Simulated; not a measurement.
# How long does r²SCAN take for Li2ZnSiS4?

The system is a crystal of composition Li2ZnSiS4. A relaxation of cell and atoms at the r²SCAN+rVV10 level (8 atoms, 6×6×6 k mesh) took 43 s, on 4 threads of an AMD EPYC 7B13 (Zen 3).

Starting cell: 8 atoms, space group I-4, edges of 6.334 Å, angles of 128.3°, 128.3° and 76.2°, 19.04 Å³ per atom. Relaxation of cell and atoms, run with an electronic-structure code. Further output: fields on a grid. Settings: plane waves to 500 eV with PAW; a 6×6×6 k mesh; no spin polarisation. r²SCAN+rVV10 took 43 s on 4 threads of an AMD EPYC 7B13 (Zen 3). Result: relaxed volume 19.10 Å³/atom, gap 3.71 eV.

Starting cell: 8 atoms, space group P1, edges of 6.346, 6.351 and 6.301 Å, angles of 128°, 128.8° and 76.1°, 18.95 Å³ per atom. Relaxation of cell and atoms, computed with an electronic-structure code. Settings: plane waves to 420 eV with PAW; a 4×4×4 k mesh; no spin polarisation. PBEsol took 24 s on 4 threads of an AMD EPYC 7B13 (Zen 3). Result: relaxed volume 19.05 Å³/atom, gap 3.24 eV.

The r²SCAN+rVV10 run was launched with `dft run input.yaml --threads 4 --pin off --max-ram 4608MiB --backend cpu --events-out ev --progress --plain --runs-dir out`.

Times are wall-clock times, each measured once on a shared host, where other jobs can slow it. The times of the program are those of a development build of December 2026. Gaps are read on the k mesh, which can miss the band edges. The results hold for the settings shown, and need not be converged.
